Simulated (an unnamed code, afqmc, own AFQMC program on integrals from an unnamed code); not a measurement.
# How long does CCSD(T) take for CH3ClOSc?

CH3ClOSc has 7 atoms, and is taken here as neutral and with spin multiplicity 2. A run at the CCSD(T)/def2-QZVPP level (367 basis functions) needed 65 s in the unnamed code, on one NVIDIA H100 GPU and 1 thread of an AMD EPYC 7R13 (Zen 3).

Neighbour distances: Sc–Cl 2.29 Å, Sc–O 1.82 Å, C–O 1.38 Å, C–H 1.10 Å. Single points, computed with the unnamed code. Settings: unrestricted. Hardware for each run: one NVIDIA H100 GPU and 1 thread of an AMD EPYC 7R13 (Zen 3).

| Method | Basis | Energy (hartree) | Correlation energy (hartree) | Wall time | Notes |
| --- | --- | --- | --- | --- | --- |
| PBE | def2-TZVP (162 functions) | −1335.66322 | – | 6.5 s |  |
| r²SCAN | def2-TZVP (162 functions) | −1336.08137 | – | 7.0 s |  |
| B3LYP | def2-TZVP (162 functions) | −1336.24333 | – | 4.9 s |  |
| PBE0 | def2-TZVP (162 functions) | −1335.73314 | – | 9.0 s |  |
| ωB97M-V | def2-TZVP (162 functions) | −1336.08750 | – | 15 s |  |
| B2PLYP | def2-TZVP (162 functions) | −1335.75524 | – | 10 s | 16 frozen orbitals |
| CCSD(T) | def2-TZVPP (210 functions) | −1334.65038 | −0.71966 | 13 s | 16 frozen orbitals |
| CCSD(T) | def2-QZVPP (367 functions) | −1334.73241 | −0.76976 | 65 s | 16 frozen orbitals |

No ratio to PBE/def2-TZVP is drawn for the higher levels, because of different settings or searches for a lower state.

The geometry is the same as above. Single point, computed with afqmc (an in-house AFQMC program). Settings: def2-SVP (92 functions); unrestricted; 23 correlated electrons; integrals made beforehand. AFQMC/CISD (phaseless, with the CISD trial state; statistical error 0.31 millihartree) result: energy −1334.09585 hartree.

The CCSD(T)/def2-QZVPP run was launched with `dft run in.yaml --threads 1 --pin off --events-out ev --progress --plain --max-ram 24576MiB --backend cuda --devices 0, --max-vram 18GiB`.

Times are wall-clock times, each measured once on a host shared with other jobs, which makes it rough. Other jobs may have used the GPU too. The times of the unnamed code are those of a development build of December 2026. Unless noted, its times include a search for a lower state from other starts. The results hold for the settings shown, and need not be converged.
